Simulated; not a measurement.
# How long does CCSD(T) take for SiNH3Br?

SiNH3Br (SMILES [NH3+][Si]Br) has 6 atoms, and is taken here with a charge of +1 and with spin multiplicity 1. A run at the CCSD(T)/def2-TZVPP level (163 basis functions) took 46 s, on 2 threads of an Arm Neoverse V1.

Neighbour distances: Si–Br 2.20 Å, Si–N 2.05 Å, N–H 1.03 Å. Single points, run with an electronic-structure code. Each run used 2 threads of an Arm Neoverse V1.

| Method | Basis | Energy (hartree) | Correlation energy (hartree) | HOMO–LUMO gap (eV) | Wall time | Notes |
| --- | --- | --- | --- | --- | --- | --- |
| PBE0 | def2-TZVPD (164 functions) | −2919.52786 | – | 4.87 | 4.8 s | also forces |
| CCSD(T) | def2-TZVPP (163 functions) | −2918.01094 | −0.63540 | – | 46 s | 15 frozen orbitals |

No ratio is drawn from the two times, since the runs differ in settings.

Another geometry was used too. Neighbour distances: Si–Br 2.21 Å, Si–N 2.02 Å, N–H 1.02 to 1.03 Å. Single point, run with an electronic-structure code. Settings: def2-SVP (79 functions); no search from other starts. r²SCAN-D4 took 1.5 s on 2 threads of an Arm Neoverse V1. Result: energy −2919.46348 hartree.

The CCSD(T)/def2-TZVPP run was launched with `dft run input.yaml --threads 2 --pin off --max-ram 4350MiB --events-out events.jsonl --progress --plain --runs-dir runs`.

Each time is the wall time of a single run on a shared host, where other jobs can slow it. The times of the program are those of a development build of December 2026. Unless noted, its times include a search for a lower state from other starts. Results belong to these settings; their convergence is not shown here.
